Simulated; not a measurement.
# Timings for Ta5AlB2: PBE and r²SCAN

The system is a crystal of composition Ta5AlB2. A run at the r²SCAN level (8 atoms, 10×10×10 k mesh) finished in 30 s, on 1 thread of an Intel Xeon 6975P-C (Granite Rapids). Every run below took under five minutes.

Cell: 8 atoms, space group I4/mmm, edges of 6.987 Å, angles of 143.8°, 143.8° and 52.1°, 14.76 Å³ per atom. Single points with forces and stress, run with an electronic-structure code. Settings: a 10×10×10 k mesh; no spin polarisation. Each one ran with 1 thread of an Intel Xeon 6975P-C (Granite Rapids).

| Method | Basis | Gap (eV) | Pressure (GPa) | Largest force (eV/Å) | Wall time | Notes |
| --- | --- | --- | --- | --- | --- | --- |
| PBE | PAW, 420 eV | none | 0.0 | 0.000 | 2.2 min | also bands on a path, DOS, Bader charges, populations and fields on a grid |
| r²SCAN | PAW, 500 eV | none | −2.9 | 0.055 | 30 s |  |

No ratio is drawn from the two times, since the runs differ in settings.

The r²SCAN run was launched with `dft run input.yaml --threads 1 --pin off --max-ram 2560MiB --backend cpu --events-out ev --progress --plain --runs-dir out`.

Times are wall-clock times, each measured once on a host shared with other jobs, which makes it rough. The program was a development build of December 2026, and later builds may differ in speed. The results hold for the settings shown, and need not be converged.
